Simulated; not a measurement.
# The cost of calculations on C4H6MoO4S4

C4H6MoO4S4 has 19 atoms, and is taken here as neutral and with spin multiplicity 3, which need not be its ground state. A run at the PBE0-D4/def2-TZVP level (472 basis functions) finished in 19 s, on one NVIDIA H100 GPU and 2 threads of an AMD EPYC 7R13 (Zen 3).

Neighbour distances include: Mo–S 2.47 to 2.78 Å, Mo–O 1.70 to 1.71 Å, C–S 1.69 to 1.74 Å, C–O 1.33 to 1.44 Å. Single points, run with an electronic-structure code. Settings: def2-TZVP (472 functions); unrestricted; no search from other starts; density fitting; core potential. Each run used one NVIDIA H100 GPU and 2 threads of an AMD EPYC 7R13 (Zen 3).

| Method | Energy (hartree) | Wall time | Notes |
| --- | --- | --- | --- |
| PBE-D4 | −2117.13462 | 12 s | started from an earlier run |
| r²SCAN-D4 | −2117.94497 | 21 s | started from an earlier run |
| PBE0-D4 | −2117.15263 | 19 s |  |

No ratio to PBE-D4 is drawn for r²SCAN-D4 or PBE0-D4, because of different settings or a start from an earlier run.

The PBE0-D4 run was launched with `dft run in.yaml --threads 2 --pin off --events-out ev --progress --plain --max-ram 32768MiB --backend cuda --devices 0, --max-vram 18GiB`.

Times are wall-clock times, each measured once on a host shared with other jobs, which makes it rough. Other jobs may have used the GPU too. The program was a development build of December 2026, and later builds may differ in speed. The results hold for the settings shown, and need not be converged.
